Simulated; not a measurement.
# The cost of calculations on C2H7AlBF

C2H7AlBF (SMILES CB(F)[CH2][AlH2]) has 12 atoms, and is taken here as neutral and with spin multiplicity 1. A run at the CCSD(T)/def2-TZVPP level (264 basis functions) finished in 1.7 min, on 4 threads of an AMD EPYC 7B13 (Zen 3). Every run below took under five minutes.

Neighbour distances include: Al–C 1.96 Å, B–F 1.35 Å, B–C 1.54 to 1.57 Å, Al–H 1.59 Å. Single points, computed with an electronic-structure code. Hardware for each run: 4 threads of an AMD EPYC 7B13 (Zen 3).

| Method | Basis | Energy (hartree) | Correlation energy (hartree) | HOMO–LUMO gap (eV) | Dipole (D) | Wall time | Notes |
| --- | --- | --- | --- | --- | --- | --- | --- |
| BLYP-D4 | def2-TZVPP (264 functions) | −447.65233 | – | 4.46 | – | 1.9 s |  |
| revPBE-D4 | def2-TZVPP (264 functions) | −447.60432 | – | 4.54 | – | 1.6 s |  |
| B97M-V | def2-TZVPP (264 functions) | −447.63480 | – | 4.97 | – | 6.5 s |  |
| r²SCAN-D4 | def2-TZVPP (264 functions) | −447.56986 | – | 5.08 | 1.50 | 3.7 s | also forces |
| HSE06-D4 | def2-TZVPP (264 functions) | −447.34500 | – | 5.77 | – | 2.7 s |  |
| PBE0-D4 | def2-TZVPP (264 functions) | −447.36280 | – | 6.54 | – | 2.5 s |  |
| r²SCANh-D4 | def2-TZVPP (264 functions) | −447.56019 | – | 5.82 | – | 3.9 s |  |
| PBE-QIDH | def2-TZVPP (264 functions) | −447.24309 | – | – | – | 4.7 s | 9 frozen orbitals |
| MP2 | def2-QZVPP (508 functions) | −446.87098 | −0.83753 | – | – | 19 s | 9 frozen orbitals |
| RPA@PBE | def2-TZVPP (264 functions) | −447.27563 | −1.31323 | – | – | 4.4 s | 9 frozen orbitals |
| CCSD(T) | def2-TZVPP (264 functions) | −446.87122 | −0.85416 | – | – | 1.7 min | 9 frozen orbitals |

On like hardware and at like settings, PBE-QIDH/def2-TZVPP took about 2.5 times as long as BLYP-D4/def2-TZVPP, RPA@PBE/def2-TZVPP about 2.4 times and CCSD(T)/def2-TZVPP about 55 times. No ratio to BLYP-D4/def2-TZVPP is drawn for r²SCAN-D4/def2-TZVPP or MP2/def2-QZVPP, since the runs differ in settings.

The CCSD(T)/def2-TZVPP run was launched with `dft run in.yaml --threads 4 --pin off --events-out ev --progress --plain --max-ram 10444MiB`.

Times are wall-clock times, each measured once on a host shared with other jobs, which makes it rough. The program was a development build of December 2026, and later builds may differ in speed. Unless noted, its times include a search for a lower state from other starts. The results hold for the settings shown, and need not be converged.
